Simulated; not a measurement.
# How long does r²SCAN take for C5H10S2?

C5H10S2 (SMILES CSC1(C)CCS1) has 17 atoms, and is taken here as neutral and with spin multiplicity 1. A run at the r²SCAN-D4/def2-SVP level (156 basis functions) took 2.2 s, on 4 threads of an Arm Neoverse V2. Every run below took under ten seconds.

Neighbour distances: C–S 1.81 to 1.85 Å, C–C 1.51 to 1.53 Å, C–H 1.08 to 1.09 Å. Single points, computed with an electronic-structure code. Hardware for each run: 4 threads of an Arm Neoverse V2.
- r²SCAN-D4 (def2-SVP, 156 functions; no search from other starts): 2.2 s; energy −992.34794 hartree
- HF (STO-3G, 53 functions): 0.20 s; energy −979.21495 hartree

No cost ratio is given, since the runs differ in settings.

The r²SCAN-D4/def2-SVP run was launched with `dft run input.yaml --threads 4 --pin off --max-ram 7830MiB --events-out events.jsonl --progress --plain --runs-dir runs`.

Each time is the wall time of a single run on a shared host, where other jobs can slow it. The program was a development build of December 2026, and later builds may differ in speed. Unless noted, its times include a search for a lower state from other starts. The results hold for the settings shown, and need not be converged.
